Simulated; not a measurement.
# Timings for PbNHO4: PBE and r²SCAN

The system is a crystal of composition PbNHO4. A run at the r²SCAN level (14 atoms, 4×6×4 k mesh) needed 22 s, on 3 threads of an Intel Xeon Platinum 8375C (Ice Lake). Every run below took under a minute.

Cell: 14 atoms, space group P2_1/m, edges of 6.859, 4.229 and 8.026 Å, angles of 90°, 115° and 90°, 15.07 Å³ per atom. Single points with forces and stress, computed with an electronic-structure code. Settings: no spin polarisation.

| Method | Basis | k mesh | Gap (eV) | Pressure (GPa) | Largest force (eV/Å) | Wall time | Hardware |
| --- | --- | --- | --- | --- | --- | --- | --- |
| PBE | PAW, 420 eV | 4×4×4 | 3.08 | 0.0 | 0.005 | 5.7 s | 5 threads, Intel Xeon Platinum 8375C (Ice Lake) |
| r²SCAN | PAW, 500 eV | 4×6×4 | 3.44 | −3.1 | 0.652 | 22 s | 3 threads, Intel Xeon Platinum 8375C (Ice Lake) |

No cost ratio is given, since the runs differ in hardware and settings.

The r²SCAN run was launched with `dft run input.yaml --threads 3 --pin off --max-ram 10752MiB --backend cpu --events-out ev --progress --plain --runs-dir out`.

Times are wall-clock times, each measured once on a shared host, where other jobs can slow it. The program was a development build of December 2026, and later builds may differ in speed. Gaps are read on the k mesh, which can miss the band edges. Results belong to these settings; their convergence is not shown here.
